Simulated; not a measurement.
Timings for CH2OSi2: PBE, CCSD(T) and more

CH2OSi2 has 6 atoms, and is taken here as neutral and with spin multiplicity 1. A run at the CCSD(T)/def2-TZVPP level (174 basis functions) took 35 s, on 2 threads of an Arm Neoverse V2. Every run below took under a minute.

Neighbour distances: Si–O 1.65 Å, Si–C 1.68 to 1.76 Å, Si–H 1.50 Å, O–H 0.96 Å. Single points, computed with an electronic-structure code. Settings: def2-TZVPP (174 functions). Each one ran with 2 threads of an Arm Neoverse V2.

Method     Energy (hartree)  Correlation energy (hartree)  HOMO–LUMO gap (eV)  Wall time  Notes
PBE-D4     −693.05806        –                             –                   1.9 s
r²SCAN-D4  −693.35678        –                             –                   4.0 s
B3LYP-D4   −693.52019        –                             –                   2.5 s
PBE0-D4    −693.09445        –                             3.22                2.4 s
ωB97M-V    −693.39079        –                             –                   8.0 s
CCSD(T)    −692.36053        −0.66368                      –                   35 s       12 frozen orbitals

At the same numerical settings on the same kind of machine, r²SCAN-D4 took about 2.0 times as long as PBE-D4, ωB97M-V about 4.1 times and CCSD(T) about 18 times. The T1 diagnostic reaches 0.049, so coupled cluster is less dependable here than usual.

The CCSD(T) run was launched with:
    dft run in.yaml --threads 2 --pin off --events-out ev --progress --plain --max-ram 4352MiB

Each time is the wall time of a single run on a host shared with other jobs, which makes it rough. The times of the program are those of a development build of December 2026. Unless noted, its times include a search for a lower state from other starts. Results belong to these settings; their convergence is not shown here.
